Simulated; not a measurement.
Timings for C4H7NOS2: r²SCAN, CCSD(T) and more

C4H7NOS2 (SMILES CC(=S)SCC(N)=O) has 15 atoms, and is taken here as neutral and with spin multiplicity 1. A run at the CCSD(T)/def2-SVP level (155 basis functions) finished in 44 s, on 4 threads of an Arm Neoverse V1. Every run below took under a minute.

Neighbour distances include: C–S 1.65 to 1.83 Å, C–O 1.22 Å, C–N 1.36 Å, C–C 1.51 to 1.54 Å. Single points, run with an electronic-structure code. Hardware for each run: 4 threads of an Arm Neoverse V1.

Method   Basis                       Energy (hartree)  Correlation energy (hartree)  Wall time  Notes
MP2      def2-TZVPP (368 functions)  −1081.50911       −1.44813                      12 s       16 frozen orbitals
CCSD(T)  def2-SVP (155 functions)    −1080.71611       −1.26181                      44 s       16 frozen orbitals

No ratio is drawn from the two times, since the runs differ in settings.

Another geometry was used too. Neighbour distances include: C–S 1.63 to 1.83 Å, C–O 1.21 Å, C–N 1.35 Å, C–C 1.48 to 1.52 Å. Single point, run with an electronic-structure code. Settings: def2-SVP (155 functions); no search from other starts. r²SCAN-D4 took 2.3 s on 4 threads of an Arm Neoverse V1. Result: energy −1082.33931 hartree.

The CCSD(T)/def2-SVP run was launched with:
    dft run input.yaml --threads 4 --pin off --max-ram 7830MiB --events-out events.jsonl --progress --plain --runs-dir runs

Each time is the wall time of a single run on a shared host, where other jobs can slow it. The program was a development build of December 2026, and later builds may differ in speed. Unless noted, its times include a search for a lower state from other starts. The results hold for the settings shown, and need not be converged.
